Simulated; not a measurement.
# AlSiAsH: results and run times by method

AlSiAsH (SMILES [H][As]1[Al][Si]1) has 4 atoms, and is taken here as neutral and with spin multiplicity 2. A run at the CCSD(T)/def2-SVP level (73 basis functions) needed 8.4 s, on 1 thread of an Intel Xeon 6975P-C (Granite Rapids).

Neighbour distances: Si–As 2.30 Å, Al–As 2.54 Å, Al–Si 2.50 Å, As–H 1.52 Å. Single points, computed with an electronic-structure code. Settings: unrestricted. Each one ran with 1 thread of an Intel Xeon 6975P-C (Granite Rapids).
- MP2 (def2-TZVPP, 146 functions; 19 frozen orbitals): 13 s; energy −2766.00421 hartree, correlation energy −0.41523 hartree
- CCSD(T) (def2-SVP, 73 functions; 19 frozen orbitals): 8.4 s; energy −2765.52526 hartree, correlation energy −0.40220 hartree

No ratio is drawn from the two times, since the runs differ in settings. ⟨S²⟩ of the unrestricted determinant reaches 0.98, against 0.75 for a pure spin state.

Another geometry was used too. Neighbour distances: Si–As 2.35 Å, Al–As 2.66 Å, Al–Si 2.47 Å, As–H 1.56 Å. Single point, computed with an electronic-structure code. Settings: def2-SVP (73 functions); unrestricted; no search from other starts. r²SCAN-D4 took 3.9 s on 1 thread of an Intel Xeon 6975P-C (Granite Rapids). Result: energy −2767.82733 hartree.

The CCSD(T)/def2-SVP run was launched with `dft run input.yaml --threads 1 --pin off --max-ram 2610MiB --events-out events.jsonl --progress --plain --runs-dir runs`.

Each time is the wall time of a single run on a shared host, where other jobs can slow it. The program was a development build of December 2026, and later builds may differ in speed. Unless noted, its times include a search for a lower state from other starts. The results hold for the settings shown, and need not be converged.
